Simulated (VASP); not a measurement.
# What PBE and r²SCAN cost for MoI

The system is a crystal of composition MoI. A run at the r²SCAN level (2 atoms, 7×7×7 k mesh) needed 5.9 min in VASP, with 1 MPI rank on an AMD EPYC 9R45 (Zen 5). Every run below took under ten minutes.

Cell: 2 atoms, space group F-43m, edges of 4.496 Å, angles of 60°, 32.12 Å³ per atom. Single points with bands on a path, computed with VASP 6.6.1. Settings: plane waves to 520 eV with PAW (I, Mo_sv); a 7×7×7 k mesh; no spin polarisation. Each one ran with 1 MPI rank on an AMD EPYC 9R45 (Zen 5).

| Method | Gap (eV) | Pressure (GPa) | Wall time |
| --- | --- | --- | --- |
| LDA | none | −11.5 | 76 s |
| PBE | none | −7.4 | 77 s |
| r²SCAN | none | −8.1 | 5.9 min |

No ratio to PBE is drawn for r²SCAN, since the runs differ in settings.

The r²SCAN run was launched with `mpirun -np 1 vasp_std > vasp.out`.

Each time is the wall time of a single run on a shared host, where other jobs can slow it. Results belong to these settings; their convergence is not shown here.
